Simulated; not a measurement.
How long does CCSD(T) take for AlSi2?

AlSi2 has 3 atoms, and is taken here with a charge of +1 and with spin multiplicity 1. A run at the CCSD(T)/def2-TZVPP level (126 basis functions) needed 3.0 s, on 4 threads of an Arm Neoverse V1, building on an earlier run. Every run below took under ten seconds.

Neighbour distances: Si–Si 2.25 Å, Al–Si 2.36 Å. Single points, computed with an electronic-structure code. Settings: no search from other starts. Each one ran with 4 threads of an Arm Neoverse V1.

Method      Basis                       Energy (hartree)  Correlation energy (hartree)  HOMO–LUMO gap (eV)  Wall time  Notes
PBE-D4      def2-TZVP (111 functions)   −820.64234        –                             0.61                0.80 s     started from an earlier run; also forces
r²SCAN-D4   def2-TZVP (111 functions)   −820.96800        –                             0.74                1.4 s      started from an earlier run
HF          STO-3G (27 functions)       −809.87539        –                             6.79                0.10 s
BHLYP-D4    def2-TZVP (111 functions)   −821.04971        –                             3.60                0.95 s     started from an earlier run
r²SCANh-D4  def2-TZVP (111 functions)   −820.95919        –                             1.29                1.6 s      started from an earlier run
ωB97M-V     def2-TZVP (111 functions)   −821.00523        –                             5.79                2.7 s      started from an earlier run
MP2         def2-TZVP (111 functions)   −819.67238        −0.25671                      –                   0.60 s     15 frozen orbitals; started from an earlier run
RPA@PBE     def2-TZVP (111 functions)   −819.84958        −0.47046                      –                   1.8 s      15 frozen orbitals; started from an earlier run
CCSD(T)     def2-TZVPP (126 functions)  −819.72585        −0.31000                      –                   3.0 s      15 frozen orbitals; started from an earlier run

No ratio to PBE-D4/def2-TZVP is drawn for the higher levels, since the runs differ in settings. The T1 diagnostic reaches 0.060, so coupled cluster is less dependable here than usual.

The CCSD(T)/def2-TZVPP run was launched with:
    dft run in.yaml --threads 4 --pin off --events-out ev --progress --plain --max-ram 3916MiB

Each time is the wall time of a single run on a shared host, where other jobs can slow it. The program was a development build of December 2026, and later builds may differ in speed. The results hold for the settings shown, and need not be converged.
